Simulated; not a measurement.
What PBE and HSE06 cost for Si7AsO15

The system is a supercell of composition Si7AsO15 with a charge of −1 per cell. A run at the HSE06 level (23 atoms, 1×1×1 shifted k mesh) took 6.7 s, on 8 threads of an Intel Xeon Platinum 8488C (Sapphire Rapids), building on an earlier run.

Cell: 23 atoms, edges of 8.726, 8.726 and 7.186 Å, angles of 65.7°, 65.7° and 48.6°, 15.93 Å³ per atom. Single points with forces, computed with an electronic-structure code. Settings: a 1×1×1 shifted k mesh; no spin polarisation. Each one ran with 8 threads of an Intel Xeon Platinum 8488C (Sapphire Rapids).

Method  Basis                         Gap (eV)  Largest force (eV/Å)  Wall time  Notes
LDA     PAW (an earlier set), 420 eV  2.54      0.752                 1.3 s
PBE     PAW (an earlier set), 550 eV  2.66      0.011                 1.5 s
r²SCAN  PAW (an earlier set), 500 eV  2.87      0.744                 2.0 s
HSE06   PAW (an earlier set), 420 eV  3.63      1.073                 6.7 s      started from an earlier run; also populations and analysis of states

No ratio to PBE is drawn for r²SCAN or HSE06, since the runs differ in settings. From LDA to HSE06 the gap goes from 2.54 to 3.63 eV.

The HSE06 run was launched with:
    dft run input.yaml --threads 8 --pin off --max-ram 18841MiB --backend cpu --events-out ev --progress --plain --runs-dir out

Each time is the wall time of a single run on a shared host, where other jobs can slow it. The times of the program are those of a development build of December 2026. Gaps lie between the cell's highest filled and lowest empty level on the k mesh. The 1×1×1 mesh is coarse, and a denser one would cost more. Results belong to these settings; their convergence is not shown here.
